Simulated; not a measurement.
Timings for NaH2: PBE, CCSD(T) and more

NaH2 has 3 atoms, and is taken here with a charge of +1 and with spin multiplicity 1. A run at the CCSD(T)/def2-TZVPP level (60 basis functions) finished in 0.25 s, on 4 threads of an Arm Neoverse V1, building on an earlier run. Every run below took under ten seconds.

Neighbour distances: H–H 0.75 Å. No bond of normal length joins Na and H2, which come within 3.95 Å. Single points, computed with an electronic-structure code. Hardware for each run: 4 threads of an Arm Neoverse V1.

Method     Basis                      Energy (hartree)  Correlation energy (hartree)  HOMO–LUMO gap (eV)  Wall time  Notes
PBE-D4     def2-TZVP (44 functions)   −163.13054        –                             6.63                0.20 s     no search from other starts; started from an earlier run
r²SCAN-D4  def2-TZVP (44 functions)   −163.22685        –                             8.30                0.50 s     no search from other starts; started from an earlier run
PBE0-D4    def2-TZVP (44 functions)   −163.14999        –                             8.87                0.20 s
CCSD(T)    def2-TZVPP (60 functions)  −163.00844        −0.20535                      –                   0.25 s     1 frozen orbital; no search from other starts; started from an earlier run

No ratio to PBE-D4/def2-TZVP is drawn for r²SCAN-D4/def2-TZVP, PBE0-D4/def2-TZVP or CCSD(T)/def2-TZVPP, because of different settings or a start from an earlier run.

The CCSD(T)/def2-TZVPP run was launched with:
    dft run in.yaml --threads 4 --pin off --events-out ev --progress --plain --max-ram 3916MiB

Times are wall-clock times, each measured once on a shared host, where other jobs can slow it. The program was a development build of December 2026, and later builds may differ in speed. Unless noted, its times include a search for a lower state from other starts. The results hold for the settings shown, and need not be converged.
